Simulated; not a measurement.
# How long does HSE06 take for Ni32O31Cl?

The system is a supercell of composition Ni32O31Cl. A run at the HSE06 level (64 atoms, 1×1×1 shifted k mesh) needed 78 s, on one NVIDIA H100 GPU and 11 threads of an AMD EPYC 7R13 (Zen 3). Every run below took under five minutes.

Cell: 64 atoms, edges of 8.239 Å, angles of 90°, 8.74 Å³ per atom. Single points with forces, populations and analysis of states, computed with an electronic-structure code. Settings: a 1×1×1 shifted k mesh; spin-polarised; symmetry off. Hardware for each run: one NVIDIA H100 GPU and 11 threads of an AMD EPYC 7R13 (Zen 3).

| Method | Basis | Gap (eV) | Largest force (eV/Å) | Net moment (μB) | Wall time | Notes |
| --- | --- | --- | --- | --- | --- | --- |
| r²SCAN | PAW, 500 eV | none | 0.212 | 0.03 | 16 s |  |
| HSE06 | PAW, 420 eV | 1.31 | 1.393 | 1.00 | 78 s | also fields on a grid |

No cost ratio is given, since the runs differ in settings.

The HSE06 run was launched with `dft run in.yaml --threads 11 --pin off --max-ram 112100MiB --runs-dir r --events-out ev --progress --plain --backend cuda --devices 0, --max-vram 75GiB`.

Times are wall-clock times, each measured once on a host shared with other jobs, which makes it rough. Other jobs may have used the GPU too. The times of the program are those of a development build of December 2026. With spin, its times can include a search for a lower state. Gaps lie between the cell's highest filled and lowest empty level on the k mesh. The 1×1×1 mesh is coarse, and a denser one would cost more. Results belong to these settings; their convergence is not shown here.
